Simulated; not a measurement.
# Pd2Cu3: results and run times by method

The system is a crystal of composition Pd2Cu3. A run at the r²SCAN level (10 atoms, 12×12×4 k mesh) finished in 4.0 min, on 2 threads of an Arm Neoverse N1.

Cell: 10 atoms, space group P4/mmm, edges of 2.973, 2.973 and 14.596 Å, angles of 90°, 12.90 Å³ per atom. Single points with forces and stress, run with an electronic-structure code. Settings: no spin polarisation.

| Method | Basis | k mesh | Gap (eV) | Pressure (GPa) | Largest force (eV/Å) | Wall time | Hardware | Notes |
| --- | --- | --- | --- | --- | --- | --- | --- | --- |
| LDA | PAW, 500 eV | 12×12×4 | none | −9.3 | 0.050 | 2.6 min | 2 threads, Arm Neoverse N1 | also Bader charges and fields on a grid |
| PBE | PAW, 420 eV | 6×6×2 | none | 6.0 | 0.069 | 21 s | 1 thread, Arm Neoverse V1 |  |
| r²SCAN | PAW, 500 eV | 12×12×4 | none | −0.4 | 0.048 | 4.0 min | 2 threads, Arm Neoverse N1 | also Bader charges and fields on a grid |

No ratio to PBE is drawn for r²SCAN, since the runs differ in hardware and settings.

The r²SCAN run was launched with `dft run input.yaml --threads 2 --pin off --max-ram 4096MiB --backend cpu --events-out ev --progress --plain --runs-dir out`.

Each time is the wall time of a single run on a shared host, where other jobs can slow it. The times of the program are those of a development build of December 2026. The results hold for the settings shown, and need not be converged.
